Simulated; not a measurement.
# What PBE and PBE0 cost for C3H4Zn

C3H4Zn has 8 atoms, and is taken here with a charge of +1 and with spin multiplicity 2. A run at the PBE0-D4/def2-TZVP level (165 basis functions) needed 30 s, on 4 threads of an Intel Xeon at 2.5 GHz, building on an earlier run. Every run below took under a minute.

Neighbour distances: Zn–C 1.90 to 1.94 Å, C–C 1.22 Å, C–H 1.08 to 1.10 Å. Single points, computed with an electronic-structure code. Settings: def2-TZVP (165 functions); unrestricted; no search from other starts; started from an earlier run. Each run used 4 threads of an Intel Xeon at 2.5 GHz.

| Method | Energy (hartree) | Wall time |
| --- | --- | --- |
| PBE-D4 | −1895.31362 | 35 s |
| r²SCAN-D4 | −1895.64821 | 27 s |
| PBE0-D4 | −1895.33263 | 30 s |

No ratio to PBE-D4 is drawn for r²SCAN-D4 or PBE0-D4, because of a start from an earlier run.

The PBE0-D4 run was launched with `dft run in.yaml --threads 4 --pin off --events-out ev --progress --plain --max-ram 3916MiB`.

Each time is the wall time of a single run on a host shared with other jobs, which makes it rough. The program was a development build of December 2026, and later builds may differ in speed. The results hold for the settings shown, and need not be converged.
